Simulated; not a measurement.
SiAsH3: results and run times by method

SiAsH3 has 5 atoms, and is taken here as neutral and with spin multiplicity 1. A run at the CCSDTQ/STO-3G level (30 basis functions) took 11 s, on 1 thread of an Intel Xeon at 2.5 GHz. Every run below took under a minute.

Neighbour distances: Si–As 2.34 Å, As–H 1.52 Å, Si–H 1.50 Å. Single points, run with an electronic-structure code. Hardware for each run: 1 thread of an Intel Xeon at 2.5 GHz.

Method    Basis                   Energy (hartree)  Correlation energy (hartree)  Dipole (D)  Wall time  Notes
PBE       cc-pVDZ (60 functions)  −2526.56410       –                             –           19 s       unrestricted
revPBE    cc-pVDZ (60 functions)  −2526.82103       –                             –           18 s       unrestricted
r²SCAN    cc-pVDZ (60 functions)  −2527.01673       –                             0.22        39 s       unrestricted; also forces
HF        cc-pVDZ (60 functions)  −2524.77992       –                             –           23 s       unrestricted
B3LYP     cc-pVDZ (60 functions)  −2527.12028       –                             –           21 s       unrestricted
PBE0      cc-pVDZ (60 functions)  −2526.66090       –                             0.13        17 s       unrestricted; also forces
ωB97X-V   cc-pVDZ (60 functions)  −2526.79671       –                             –           38 s       unrestricted
B2PLYP    cc-pVDZ (60 functions)  −2526.49895       –                             –           18 s       19 frozen orbitals; unrestricted
MP2       6-31G (48 functions)    −2524.62819       −0.24473                      –           1.6 s      14 frozen orbitals
RPA@PBE   cc-pVDZ (60 functions)  −2525.12499       −0.37506                      –           19 s       19 frozen orbitals; unrestricted
CCSD(T)   cc-pVDZ (60 functions)  −2525.00972       −0.22980                      –           55 s       19 frozen orbitals; unrestricted; also forces
CCSDT     STO-3G (30 functions)   −2496.63941       −0.08859                      –           50 s       no frozen orbitals; unrestricted
CCSDT(Q)  cc-pVDZ (60 functions)  −2525.01196       −0.24551                      –           31 s       19 frozen orbitals
CCSDTQ    STO-3G (30 functions)   −2496.63567       −0.09180                      –           11 s       19 frozen orbitals

No ratio to PBE/cc-pVDZ is drawn for the higher levels, because of different settings or searches for a lower state. ⟨S²⟩ of the unrestricted determinant reaches 0.72, against 0.00 for a pure spin state. The T1 diagnostic reaches 0.058, so coupled cluster is less dependable here than usual. A busy host probably lengthened the run of HF/cc-pVDZ.

The CCSDTQ/STO-3G run was launched with:
    dft run in.yaml --threads 1 --pin off --events-out ev --progress --plain --max-ram 2393MiB

Times are wall-clock times, each measured once on a shared host, where other jobs can slow it. The times of the program are those of a development build of December 2026. Unless noted, its times include a search for a lower state from other starts. Results belong to these settings; their convergence is not shown here.
